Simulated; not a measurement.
CHBNaO: results and run times by method

CHBNaO has 5 atoms, and is taken here with a charge of −1 and with spin multiplicity 1. A run at the CCSD(T)/def2-TZVPPD level (166 basis functions) took 65 s, on 2 threads of an Intel Xeon Platinum 8488C (Sapphire Rapids).

Neighbour distances include: Na–C 2.21 Å, Na–B 2.82 Å, B–O 1.39 Å, B–C 1.40 Å. Single points, computed with an electronic-structure code. Settings: def2-TZVPPD (166 functions). Each run used 2 threads of an Intel Xeon Platinum 8488C (Sapphire Rapids).

Method     Energy (hartree)  Correlation energy (hartree)  HOMO–LUMO gap (eV)  Wall time  Notes
PBE-D4     −300.78720        –                             –                   6.0 s
r²SCAN-D4  −300.95320        –                             –                   8.5 s
B3LYP-D4   −301.08805        –                             –                   4.3 s
PBE0-D4    −300.79143        –                             1.55                3.8 s
ωB97M-V    −300.99314        –                             –                   10 s
CCSD(T)    −300.53028        −0.74305                      –                   65 s       4 frozen orbitals

With matching settings and hardware, r²SCAN-D4 took about 1.4 times as long as PBE-D4, ωB97M-V about 1.7 times and CCSD(T) about 11 times. The highest filled level lies above zero in at least one run, where the extra charge is then held only by the finite basis.

The CCSD(T) run was launched with:
    dft run in.yaml --threads 2 --pin off --events-out ev --progress --plain --max-ram 4352MiB

Times are wall-clock times, each measured once on a shared host, where other jobs can slow it. The program was a development build of December 2026, and later builds may differ in speed. Unless noted, its times include a search for a lower state from other starts. Results belong to these settings; their convergence is not shown here.
